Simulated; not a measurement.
# Timings for C2H10SSi3: r²SCAN, CCSD(T) and more

C2H10SSi3 (SMILES C=C[SiH2]S[SiH2][SiH3]) has 16 atoms, and is taken here as neutral and with spin multiplicity 1. A run at the CCSD(T)/def2-SVP level (150 basis functions) took 20 s, on 4 threads of an Arm Neoverse V1. Every run below took under a minute.

Neighbour distances include: Si–S 2.17 to 2.18 Å, Si–Si 2.36 Å, Si–C 1.87 Å, C–C 1.34 Å. Single points, computed with an electronic-structure code. Each one ran with 4 threads of an Arm Neoverse V1.

| Method | Basis | Energy (hartree) | Correlation energy (hartree) | Wall time | Notes |
| --- | --- | --- | --- | --- | --- |
| MP2 | def2-TZVPP (370 functions) | −1346.86763 | −0.87564 | 11 s | 22 frozen orbitals |
| CCSD(T) | def2-SVP (150 functions) | −1346.27229 | −0.81440 | 20 s | 22 frozen orbitals |

No cost ratio is given, since the runs differ in settings.

Another geometry was used too. Neighbour distances include: Si–S 2.15 to 2.16 Å, Si–Si 2.31 Å, Si–C 1.88 Å, C–C 1.32 Å. Single point, computed with an electronic-structure code. Settings: def2-SVP (150 functions); no search from other starts. r²SCAN-D4 took 2.5 s on 4 threads of an Arm Neoverse V1. Result: energy −1348.30052 hartree.

The CCSD(T)/def2-SVP run was launched with `dft run input.yaml --threads 4 --pin off --max-ram 7830MiB --events-out events.jsonl --progress --plain --runs-dir runs`.

Each time is the wall time of a single run on a host shared with other jobs, which makes it rough. The times of the program are those of a development build of December 2026. Unless noted, its times include a search for a lower state from other starts. The results hold for the settings shown, and need not be converged.
